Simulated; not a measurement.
# What PBEsol and HSE06 cost for Y2In30P32

The system is a supercell of composition Y2In30P32. A run at the HSE06 level (64 atoms, 1×1×1 shifted k mesh) took 28 s, on one NVIDIA GB200 GPU and 8 threads of an Arm Neoverse V2.

Cell: 64 atoms, edges of 11.756 Å, angles of 90°, 25.39 Å³ per atom. Single point with forces, populations and analysis of states, run with an electronic-structure code. Settings: plane waves to 420 eV with PAW; a 1×1×1 shifted k mesh; no spin polarisation; symmetry off. HSE06 took 28 s on one NVIDIA GB200 GPU and 8 threads of an Arm Neoverse V2. Result: gap 2.62 eV, largest force 0.101 eV/Å.

Starting cell: 64 atoms, edges of 11.756 Å, angles of 90°, 25.39 Å³ per atom. Its atoms' positions may differ from those above. Relaxation of the atoms, computed with an electronic-structure code. Further output: populations. Settings: plane waves to 420 eV with PAW; a 1×1×1 shifted k mesh; no spin polarisation; symmetry off. PBEsol took 5.4 s on one NVIDIA GB200 GPU and 8 threads of an Arm Neoverse V2. Result: gap 1.81 eV.

The HSE06 run was launched with `dft run in.yaml --threads 8 --pin off --max-ram 118750MiB --runs-dir r --events-out ev --progress --plain --backend cuda --devices 0, --max-vram 170GiB`.

Times are wall-clock times, each measured once on a host shared with other jobs, which makes it rough. Other jobs may have used the GPU too. The program was a development build of December 2026, and later builds may differ in speed. Gaps lie between the cell's highest filled and lowest empty level on the k mesh. The results hold for the settings shown, and need not be converged.
